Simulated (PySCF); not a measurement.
# How long does PBE0 take for C6H13Al?

C6H13Al (SMILES C[CH2][Al]1[CH2]CC[CH2]1) has 20 atoms, and is taken here as neutral and with spin multiplicity 1. An NMR calculation at the PBE0/pcSseg-1 level (191 basis functions) needed 38 s in PySCF, on 1 thread of an Arm Neoverse V1. Every run below took under a minute.

Neighbour distances: Al–C 2.00 to 2.01 Å, C–C 1.54 Å, C–H 1.09 to 1.10 Å. NMR calculations, computed with PySCF 2.14.0 (with in-house routines). Settings: pcSseg-1 (191 functions); density fitting.

| Method | Mean C shielding (ppm) | Mean H shielding (ppm) | HOMO–LUMO gap (eV) | Wall time | Hardware | Notes |
| --- | --- | --- | --- | --- | --- | --- |
| LDA | 162.0 | 29.99 | 4.05 | 21 s | 1 thread, Intel Xeon 6975P-C (Granite Rapids) |  |
| PBE0 | 167.8 | 30.59 | 6.14 | 38 s | 1 thread, Arm Neoverse V1 | also field gradients and fields on a grid |

No cost ratio is given, since the runs differ in hardware and settings.

Each time is the wall time of a single run on a host shared with other jobs, which makes it rough. Results belong to these settings; their convergence is not shown here.
